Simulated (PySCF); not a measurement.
# What LC-ωPBE and PBE0 cost for C6H10Ge

C6H10Ge (SMILES [GeH3][C]1=CC=CCC1) has 17 atoms, and is taken here as neutral and with spin multiplicity 1. An NMR calculation at the PBE0/pcSseg-1 level (193 basis functions) needed 38 s in PySCF, on 1 thread of an Arm Neoverse V1. Every run below took under a minute.

Neighbour distances: Ge–C 1.94 Å, C–C 1.33 to 1.53 Å, Ge–H 1.49 to 1.50 Å, C–H 1.08 to 1.10 Å. NMR calculation with field gradients and fields on a grid, run with PySCF 2.14.0 (with in-house routines). Settings: pcSseg-1 (193 functions); density fitting. PBE0 took 38 s on 1 thread of an Arm Neoverse V1. Result: mean C shielding 86.0 ppm, mean H shielding 27.76 ppm, HOMO–LUMO gap 5.35 eV.

Another geometry was used too. Neighbour distances: Ge–C 1.94 Å, C–C 1.33 to 1.53 Å, Ge–H 1.49 Å, C–H 1.08 to 1.10 Å. Single point, computed with PySCF 2.14.0 (with in-house routines). Settings: def2-SVP (166 functions); density fitting. LC-ωPBE took 25 s on 1 thread of an Arm Neoverse V1. Result: energy −2310.75793 hartree, HOMO–LUMO gap 10.10 eV, dipole 0.91 D.

Each time is the wall time of a single run on a shared host, where other jobs can slow it. The results hold for the settings shown, and need not be converged.
